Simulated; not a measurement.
# C8H10O2 at 11 levels of theory: results, times and hardware

C8H10O2 (SMILES COc1ccccc1OC) has 20 atoms, and is taken here as neutral and with spin multiplicity 1. A run at the CCSD(T)/def2-TZVPP level (450 basis functions) finished in 40 s, on one NVIDIA H100 GPU and 4 threads of an AMD EPYC 7R13 (Zen 3). Every run below took under a minute.

Neighbour distances: C–O 1.35 to 1.40 Å, C–C 1.38 to 1.41 Å, C–H 1.08 to 1.10 Å. Single points, run with an electronic-structure code. Each run used one NVIDIA H100 GPU and 4 threads of an AMD EPYC 7R13 (Zen 3).

| Method | Basis | Energy (hartree) | Correlation energy (hartree) | HOMO–LUMO gap (eV) | Dipole (D) | Wall time | Notes |
| --- | --- | --- | --- | --- | --- | --- | --- |
| LDA | def2-TZVPP (450 functions) | −457.53317 | – | 4.14 | – | 5.5 s |  |
| revPBE-D4 | def2-TZVPP (450 functions) | −461.39120 | – | 4.21 | – | 6.5 s |  |
| B97M-V | def2-TZVPP (450 functions) | −461.44149 | – | 4.62 | – | 8.5 s |  |
| r²SCAN-D4 | def2-TZVPP (450 functions) | −461.21719 | – | 4.52 | 0.16 | 7.5 s | also forces |
| CAM-B3LYP-D4 | def2-TZVPP (450 functions) | −461.26072 | – | 8.36 | – | 4.8 s |  |
| HSE06-D4 | def2-TZVPP (450 functions) | −460.92360 | – | 5.34 | – | 7.0 s |  |
| PBE0-D4 | def2-TZVPP (450 functions) | −460.94927 | – | 6.10 | – | 3.6 s |  |
| B2PLYP | def2-TZVPP (450 functions) | −461.08941 | – | – | – | 5.5 s | 10 frozen orbitals |
| MP2 | def2-QZVPP (870 functions) | −460.53439 | −1.87914 | – | – | 9.0 s | 10 frozen orbitals |
| RPA@PBE | def2-TZVPP (450 functions) | −461.31570 | −2.78158 | – | – | 9.5 s | 10 frozen orbitals |
| CCSD(T) | def2-TZVPP (450 functions) | −460.52030 | −1.88529 | – | – | 40 s | 10 frozen orbitals |

No ratio to LDA/def2-TZVPP is drawn for the higher levels, because of different settings or a GPU on a shared host.

The CCSD(T)/def2-TZVPP run was launched with `dft run in.yaml --threads 4 --pin off --events-out ev --progress --plain --max-ram 66560MiB --backend cuda --devices 0, --max-vram 37GiB`.

Times are wall-clock times, each measured once on a host shared with other jobs, which makes it rough. Other jobs may have used the GPU too. The program was a development build of December 2026, and later builds may differ in speed. Unless noted, its times include a search for a lower state from other starts. The results hold for the settings shown, and need not be converged.
